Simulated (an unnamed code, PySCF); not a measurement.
C6H15N at 14 levels of theory: results, times and hardware

C6H15N (SMILES CCCNCCC) has 22 atoms, and is taken here as neutral and with spin multiplicity 1. A run at the CCSD(T)/def2-TZVPP level (427 basis functions) finished in 28 s in the unnamed code, on one NVIDIA H100 GPU and 2 threads of an AMD EPYC 7R13 (Zen 3).

Neighbour distances: C–N 1.45 Å, C–C 1.52 Å, N–H 1.01 Å, C–H 1.09 to 1.11 Å. Single points, run with the unnamed code. Each run used one NVIDIA H100 GPU and 2 threads of an AMD EPYC 7R13 (Zen 3).

Method     Basis                       Energy (hartree)  Correlation energy (hartree)  HOMO–LUMO gap (eV)  Dipole (D)  Wall time  Notes
BLYP-D4    def2-TZVPP (427 functions)  −292.38995        –                             5.18                –           4.0 s
revPBE-D4  def2-TZVPP (427 functions)  −292.48453        –                             5.31                –           3.8 s
B97M-V     def2-TZVPP (427 functions)  −292.52747        –                             5.88                –           3.9 s
r²SCAN-D4  def2-TZVPP (427 functions)  −292.34790        –                             6.22                0.78        4.6 s      also forces
HSE06-D4   def2-TZVPP (427 functions)  −292.16330        –                             6.69                –           3.7 s
LC-ωPBE    def2-TZVPP (427 functions)  −292.35760        –                             12.29               –           3.6 s
PBE0-D4    def2-TZVPP (427 functions)  −292.18274        –                             7.47                –           3.0 s
B2PLYP     def2-TZVPP (427 functions)  −292.24993        –                             –                   –           3.3 s      7 frozen orbitals
MP2        def2-QZVPP (849 functions)  −291.86263        −1.35348                      –                   –           14 s       7 frozen orbitals
RPA@PBE    def2-TZVPP (427 functions)  −292.56281        −2.13401                      –                   –           4.4 s      7 frozen orbitals
CCSD(T)    def2-TZVPP (427 functions)  −291.89619        −1.40097                      –                   –           28 s       7 frozen orbitals

No ratio to BLYP-D4/def2-TZVPP is drawn for the higher levels, because of different settings or a GPU on a shared host.

Neighbour distances: C–N 1.45 Å, C–C 1.52 Å, N–H 1.01 Å, C–H 1.09 to 1.11 Å. Single points, computed with PySCF 2.14.0. Settings: def2-SVP (173 functions). Hardware for each run: 1 thread of an Intel Xeon at 2.7 GHz.

Method  Energy (hartree)  HOMO–LUMO gap (eV)  Dipole (D)
PBE     −291.79033        5.61                0.78
r²SCAN  −292.01497        6.55                0.80
PBE0    −291.85251        7.95                0.84

The CCSD(T)/def2-TZVPP run was launched with:
    dft run in.yaml --threads 2 --pin off --events-out ev --progress --plain --max-ram 22528MiB --backend cuda --devices 0, --max-vram 18GiB

Times are wall-clock times, each measured once on a host shared with other jobs, which makes it rough. Other jobs may have used the GPU too. The unnamed code was a development build of December 2026, and later builds may differ in speed. Unless noted, its times include a search for a lower state from other starts. The results hold for the settings shown, and need not be converged.
